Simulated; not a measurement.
# How long does r²SCAN take for Li63S31Cl?

The system is a supercell of composition Li63S31Cl. A relaxation of the atoms at the r²SCAN level (95 atoms, 1×1×1 k mesh) finished in 98 s, on 4 threads of an Intel Xeon Platinum 8175M (Skylake). Every run below took under five minutes.

Starting cell: 95 atoms, edges of 11.380 Å, angles of 90°, 15.51 Å³ per atom. Relaxation of the atoms, run with an electronic-structure code. Settings: plane waves to 500 eV with PAW; a 1×1×1 k mesh; no spin polarisation. r²SCAN took 98 s on 4 threads of an Intel Xeon Platinum 8175M (Skylake). Result: gap 3.81 eV.

Another structure of this composition, at the start: 95 atoms, edges of 11.411 Å, angles of 90°, 15.64 Å³ per atom. Relaxation of the atoms, computed with an electronic-structure code. Settings: plane waves to 420 eV with PAW; a 1×1×1 k mesh; no spin polarisation. PBE took 22 s on 4 threads of an Intel Xeon 6975P-C (Granite Rapids). Result: gap 3.26 eV.

The r²SCAN run was launched with `dft run input.yaml --threads 4 --pin off --max-ram 14336MiB --backend cpu --events-out ev --progress --plain --runs-dir out`.

Each time is the wall time of a single run on a host shared with other jobs, which makes it rough. The times of the program are those of a development build of December 2026. Gaps lie between the cell's highest filled and lowest empty level on the k mesh. Results belong to these settings; their convergence is not shown here.
